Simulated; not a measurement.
# Timings for Si12O22: PBE, HSE06 and more

The system is a supercell of composition Si12O22 with a charge of +1 per cell. A run at the HSE06 level (34 atoms, 1×1×1 shifted k mesh) needed 40 s, on 8 threads of an Intel Xeon Platinum 8259CL (Cascade Lake), building on an earlier run. Every run below took under a minute.

Cell: 34 atoms, edges of 7.454, 7.454 and 10.042 Å, angles of 70.3°, 70.3° and 71.4°, 14.15 Å³ per atom. Single points with forces, run with an electronic-structure code. Settings: a 1×1×1 shifted k mesh; spin-polarised; total moment held. Hardware for each run: 8 threads of an Intel Xeon Platinum 8259CL (Cascade Lake).

| Method | Basis | Gap (eV) | Largest force (eV/Å) | Net moment (μB) | Wall time | Notes |
| --- | --- | --- | --- | --- | --- | --- |
| PBE | PAW (an earlier set), 550 eV | 1.13 | 0.032 | 1.00 | 6.0 s |  |
| r²SCAN | PAW (an earlier set), 500 eV | 1.74 | 0.528 | 1.00 | 10 s |  |
| HSE06 | PAW (an earlier set), 420 eV | 2.27 | 0.685 | 1.00 | 40 s | started from an earlier run; also populations, field gradients and analysis of states |

No ratio to PBE is drawn for r²SCAN or HSE06, since the runs differ in settings.

The HSE06 run was launched with `dft run input.yaml --threads 8 --pin off --max-ram 18841MiB --backend cpu --events-out ev --progress --plain --runs-dir out`.

Each time is the wall time of a single run on a shared host, where other jobs can slow it. The times of the program are those of a development build of December 2026. With spin, its times can include a search for a lower state. Gaps lie between the cell's highest filled and lowest empty level on the k mesh. The 1×1×1 mesh is coarse, and a denser one would cost more. Results belong to these settings; their convergence is not shown here.
